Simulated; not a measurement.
# CH4NS at 6 levels of theory: results, times and hardware

CH4NS has 7 atoms, and is taken here as neutral and with spin multiplicity 2. A run at the CCSD(T)/def2-TZVPP level (160 basis functions) took 64 s, on 2 threads of an Arm Neoverse V2. Every run below took under five minutes.

Neighbour distances include: N–S 1.52 Å, C–S 1.66 Å, S–H 1.38 Å, N–H 1.02 Å. Single points, run with an electronic-structure code. Settings: def2-TZVPP (160 functions); unrestricted. Hardware for each run: 2 threads of an Arm Neoverse V2.

| Method | Energy (hartree) | Correlation energy (hartree) | Wall time | Notes |
| --- | --- | --- | --- | --- |
| PBE-D4 | −492.98596 | – | 3.0 s |  |
| r²SCAN-D4 | −493.19166 | – | 6.5 s |  |
| B3LYP-D4 | −493.29149 | – | 3.4 s |  |
| PBE0-D4 | −493.01774 | – | 4.1 s |  |
| ωB97M-V | −493.18885 | – | 11 s |  |
| CCSD(T) | −492.58751 | −0.61062 | 64 s | 7 frozen orbitals |

No ratio to PBE-D4 is drawn for the higher levels, because of different settings or searches for a lower state.

The CCSD(T) run was launched with `dft run in.yaml --threads 2 --pin off --events-out ev --progress --plain --max-ram 4352MiB`.

Each time is the wall time of a single run on a host shared with other jobs, which makes it rough. The times of the program are those of a development build of December 2026. Unless noted, its times include a search for a lower state from other starts. Results belong to these settings; their convergence is not shown here.
